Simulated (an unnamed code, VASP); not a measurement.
The cost of calculations on HgS

The system is a crystal of composition HgS. A run at the HSE06 level (2 atoms, 6×6×6 k mesh) finished in 96 s in the unnamed code, on 2 threads of an Arm Neoverse V2.

Cell: 2 atoms, space group Fm-3m, edges of 3.947 Å, angles of 60°, 21.74 Å³ per atom. Single points with forces and stress, run with the unnamed code. Settings: no spin polarisation.

Method  Basis                            k mesh  Gap (eV)  Pressure (GPa)  Wall time  Hardware                                            Notes
PBE     PAW, 420 eV                      6×6×6   none      −0.2            0.68 s     1 thread, Intel Xeon 6975P-C (Granite Rapids)
r²SCAN  PAW, 500 eV                      8×8×8   none      −2.5            4.2 s      2 threads, Arm Neoverse V2                          also bands on a path and band characters
HF      PAW, 420 eV                      4×4×4   5.04      4.3             73 s       2 threads, Arm Neoverse V1                          also bands on a path
HSE06   PAW with unfrozen cores, 290 eV  6×6×6   none      −2.6            96 s       2 threads, Arm Neoverse V2
HSE06   PAW, 420 eV                      6×6×6   none      −2.6            44 s       1 × NVIDIA H100 + 2 threads, AMD EPYC 7R13 (Zen 3)  also bands on a path and fields on a grid
PBE0    PAW with unfrozen cores, 290 eV  6×6×6   none      −2.7            97 s       2 threads, Arm Neoverse V2

No ratio to PBE is drawn for the higher levels, since the runs differ in hardware and settings.

The starting cell is the same as above. Relaxations of cell and atoms, computed with the unnamed code. Settings: plane waves to 420 eV with PAW; no spin polarisation.

Method  k mesh  Relaxed volume (Å³/atom)  Gap (eV)  Wall time  Hardware                          Notes
PBE     8×8×8   21.54                     none      2.4 s      2 threads, AMD EPYC 7R43 (Zen 3)  also fields on a grid
HSE06   4×4×4   21.03                     none      29 s       2 threads, Arm Neoverse V1

No ratio is drawn from the two times, since the runs differ in hardware and settings.

Starting cell: 2 atoms, space group Fm-3m, edges of 3.934 Å, angles of 60°, 21.52 Å³ per atom. Relaxation of cell and atoms, run with VASP 6.6.1. Settings: plane waves to 600 eV with PAW (Hg, S); an 8×8×8 k mesh; no spin polarisation. r²SCAN result: relaxed volume 21.11 Å³/atom, no gap.

The HSE06 (single point, CPU) run was launched with:
    dft run input.yaml --threads 2 --pin off --max-ram 8192MiB --backend cpu --events-out ev --progress --plain --runs-dir out

Times are wall-clock times, each measured once on a host shared with other jobs, which makes it rough. Other jobs may have used the GPU too. The times of the unnamed code are those of a development build of December 2026. Gaps are read on the k mesh, which can miss the band edges. The 4×4×4 mesh is coarse, and a denser one would cost more. The results hold for the settings shown, and need not be converged.
